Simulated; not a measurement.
# BrCl2F at 10 levels of theory: results, times and hardware

BrCl2F (SMILES ClBr.FCl) has 4 atoms, and is taken here as neutral and with spin multiplicity 1. A run at the CCSD(T)/6-31G* level (88 basis functions) finished in 11 s, on 1 thread of an Intel Xeon at 2.7 GHz.

Neighbour distances: Br–Cl 2.14 Å, Cl–F 1.68 Å. No bond of normal length joins ClF and BrCl, which come within 2.79 Å. Single points, run with an electronic-structure code. Settings: 6-31G* (88 functions). Each one ran with 1 thread of an Intel Xeon at 2.7 GHz.

| Method | Energy (hartree) | Correlation energy (hartree) | Wall time | Notes |
| --- | --- | --- | --- | --- |
| PBE | −3593.07471 | – | 1.6 s |  |
| B97M-V | −3593.17370 | – | 4.5 s |  |
| HF | −3590.34805 | – | 3.6 s |  |
| B3LYP-D3(BJ)-ATM | −3593.98345 | – | 4.2 s |  |
| HSE06 | −3593.21190 | – | 2.8 s |  |
| ωB97M-V | −3593.71010 | – | 7.8 s |  |
| B2PLYP | −3593.15541 | – | 4.8 s | 20 frozen orbitals |
| MP2 | −3591.05434 | −0.70629 | 2.6 s | 20 frozen orbitals |
| RPA@PBE | −3591.36158 | −1.05507 | 5.4 s | 20 frozen orbitals |
| CCSD(T) | −3591.09812 | −0.75007 | 11 s | 20 frozen orbitals |

At the same numerical settings on the same kind of machine, HSE06 took about 1.7 times as long as PBE, and MP2 about 1.6 times. No ratio to PBE is drawn for the other higher levels, since the runs differ in settings. MP2 gives 94 % of the correlation energy of CCSD(T).

The CCSD(T) run was launched with `dft run input.yaml --threads 1 --pin off --max-ram 2610MiB --events-out events.jsonl --progress --plain --runs-dir runs`.

Each time is the wall time of a single run on a shared host, where other jobs can slow it. The program was a development build of December 2026, and later builds may differ in speed. Unless noted, its times include a search for a lower state from other starts. Results belong to these settings; their convergence is not shown here.
